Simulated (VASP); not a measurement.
# What PBE and HSE06 cost for CmSe

The system is a crystal of composition CmSe. A run at the HSE06 level (2 atoms, 6×6×6 k mesh) took 2.6 h in VASP, with 1 MPI rank on an Intel Xeon.

Cell: 2 atoms, space group F-43m, edges of 4.664 Å, angles of 60°, 35.87 Å³ per atom. Single points with populations, computed with VASP 6.6.1. Settings: spin-polarised.

| Method | Basis | k mesh | Gap (eV) | Pressure (GPa) | Net moment (μB) | Wall time | Hardware | Notes |
| --- | --- | --- | --- | --- | --- | --- | --- | --- |
| PBE+U | PAW (Cm, Se), 500 eV | 4×4×4 | none | 0.7 | 7.97 | 90 s | 1 MPI rank, Intel Xeon | U = 4 eV on Cm; symmetry off |
| PBEsol | PAW (Cm, Se), 500 eV | 8×8×8 | none | −2.5 | 7.32 | 5.3 min | 1 MPI rank, AMD EPYC (Zen 3) |  |
| HSE06 | PAW (Cm, Se), 400 eV | 6×6×6 | none | −0.7 | 7.86 | 2.6 h | 1 MPI rank, Intel Xeon | also fields on a grid |

No ratio to PBE+U is drawn for HSE06, since the runs differ in settings. The time of HSE06 includes a first step with PBE, which took 61 s.

Each step of the HSE06 run was launched with `mpirun -np 1 vasp_std > vasp.out`.

Each time is the wall time of a single run on a host shared with other jobs, which makes it rough. Some runs may not have reached the lowest state. Results belong to these settings; their convergence is not shown here.
